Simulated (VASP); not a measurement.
# Timings for In3Sb3: PBEsol and r²SCAN

The system is an interface cell of composition In3Sb3. A run at the r²SCAN level (6 atoms, 4×4×2 k mesh) needed 3.4 min in VASP, with 1 MPI rank on an Intel Xeon.

Cell: 6 atoms, edges of 4.610, 4.610 and 11.277 Å, angles of 90°, 90° and 120°. Single points with forces and stress, computed with VASP 6.6.1. Settings: no spin polarisation.

| Method | Basis | k mesh | Gap (eV) | Largest force (eV/Å) | Wall time | Hardware |
| --- | --- | --- | --- | --- | --- | --- |
| PBEsol | PAW (In_d, Sb), 400 eV | 6×6×3 | 0.01 | 0.004 | 3.0 min | 1 MPI rank, AMD EPYC 7R13 (Zen 3) |
| r²SCAN | PAW (In_d, Sb), 440 eV | 4×4×2 | 0.12 | 0.020 | 3.4 min | 1 MPI rank, Intel Xeon |

No cost ratio is given, since the runs differ in hardware and settings. The time of r²SCAN includes a first step with PBE, which took 42 s.

Each step of the r²SCAN run was launched with `mpirun -np 1 vasp_std > vasp.out`.

Each time is the wall time of a single run on a shared host, where other jobs can slow it. Gaps lie between the cell's highest filled and lowest empty level on the k mesh. Results belong to these settings; their convergence is not shown here.
